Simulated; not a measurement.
# How long does B2PLYP take for C10H18O4RuSn2?

C10H18O4RuSn2 has 35 atoms, and is taken here with a charge of +1 and with spin multiplicity 2. A run at the B2PLYP/def2-TZVP level (682 basis functions) needed 19 s, on one NVIDIA H100 GPU and 2 threads of an AMD EPYC 7R13 (Zen 3), building on an earlier run. Every run below took under a minute.

Neighbour distances include: Ru–Sn 2.74 Å, Sn–C 2.18 to 2.19 Å, Ru–C 1.93 Å, C–O 1.16 Å. Single points, computed with an electronic-structure code. Settings: def2-TZVP (682 functions); unrestricted; no search from other starts; density fitting; core potential. Each one ran with one NVIDIA H100 GPU and 2 threads of an AMD EPYC 7R13 (Zen 3).
- PBE-D4 (started from an earlier run): 11 s; energy −1215.76047 hartree
- r²SCAN-D4 (started from an earlier run): 10 s; energy −1216.36157 hartree
- B3LYP-D4 (started from an earlier run): 13 s; energy −1216.74858 hartree
- BHLYP-D4 (started from an earlier run): 13 s; energy −1215.83278 hartree
- PBE0-D4: 15 s; energy −1215.72878 hartree
- B2PLYP (22 frozen orbitals; started from an earlier run): 19 s; energy −1215.41880 hartree

No ratio to PBE-D4 is drawn for the higher levels, because of different settings or a start from an earlier run.

The B2PLYP run was launched with `dft run in.yaml --threads 2 --pin off --events-out ev --progress --plain --max-ram 32768MiB --backend cuda --devices 0, --max-vram 18GiB`.

Times are wall-clock times, each measured once on a shared host, where other jobs can slow it. Other jobs may have used the GPU too. The program was a development build of December 2026, and later builds may differ in speed. The results hold for the settings shown, and need not be converged.
